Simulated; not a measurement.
# What HF and r²SCAN cost for Si3H2F2

Si3H2F2 (SMILES F[Si]#[Si][SiH2]F) has 7 atoms, and is taken here as neutral and with spin multiplicity 1. A run at the r²SCAN-D4/def2-SVP level (92 basis functions) finished in 3.9 s, on 1 thread of an Arm Neoverse V2. Every run below took under ten seconds.

Neighbour distances: Si–Si 2.29 to 2.30 Å, Si–F 1.63 to 1.69 Å, Si–H 1.47 Å. Single points, run with an electronic-structure code. Hardware for each run: 1 thread of an Arm Neoverse V2.
- r²SCAN-D4 (def2-SVP, 92 functions; no search from other starts): 3.9 s; energy −1068.74519 hartree, HOMO–LUMO gap 0.64 eV
- HF (STO-3G, 39 functions): 0.24 s; energy −1053.94675 hartree

No cost ratio is given, since the runs differ in settings.

The r²SCAN-D4/def2-SVP run was launched with `dft run input.yaml --threads 1 --pin off --max-ram 2610MiB --events-out events.jsonl --progress --plain --runs-dir runs`.

Times are wall-clock times, each measured once on a shared host, where other jobs can slow it. The times of the program are those of a development build of December 2026. Unless noted, its times include a search for a lower state from other starts. Results belong to these settings; their convergence is not shown here.
